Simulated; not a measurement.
# B4SbP3 at 4 levels of theory: results, times and hardware

The system is a crystal of composition B4SbP3. A run at the HSE06 level (8 atoms, 6×6×6 k mesh) took 4.2 min, on 4 threads of an Arm Neoverse V2. Every run below took under five minutes.

Cell: 8 atoms, space group R3m, edges of 11.111 Å, angles of 17.3°, 13.21 Å³ per atom. Single points with forces, stress and bands on a path, computed with an electronic-structure code. Settings: no spin polarisation. Hardware for each run: 4 threads of an Arm Neoverse V2.
- PBE (plane waves to 420 eV with PAW; 8×8×8 mesh): 6.9 s; gap 0.22 eV, pressure 1.3 GPa, largest force 0.143 eV/Å
- r²SCAN (plane waves to 500 eV with PAW; 8×8×8 mesh; also fields on a grid): 14 s; gap 0.33 eV, pressure 0.0 GPa, largest force 0.001 eV/Å
- HSE06 (plane waves to 420 eV with PAW; 6×6×6 mesh; also fields on a grid): 4.2 min; gap 0.82 eV, pressure −1.5 GPa, largest force 0.086 eV/Å
- PBE0 (plane waves to 420 eV with PAW; 6×6×6 mesh): 3.9 min; gap 1.50 eV, pressure −1.6 GPa, largest force 0.099 eV/Å

No ratio to PBE is drawn for r²SCAN, HSE06 or PBE0, since the runs differ in settings.

Starting cell: 8 atoms, space group R3m, edges of 11.147 Å, angles of 17.3°, 13.33 Å³ per atom. Relaxation of cell and atoms, run with an electronic-structure code. Settings: plane waves to 500 eV with PAW; an 8×8×8 k mesh; no spin polarisation. r²SCAN took 43 s on 4 threads of an Arm Neoverse V2. Result: relaxed volume 13.21 Å³/atom, gap 0.33 eV.

The HSE06 run was launched with `dft run input.yaml --threads 4 --pin off --max-ram 6451MiB --backend cpu --events-out ev --progress --plain --runs-dir out`.

Times are wall-clock times, each measured once on a shared host, where other jobs can slow it. The program was a development build of December 2026, and later builds may differ in speed. Gaps are read on the k mesh, which can miss the band edges. The results hold for the settings shown, and need not be converged.
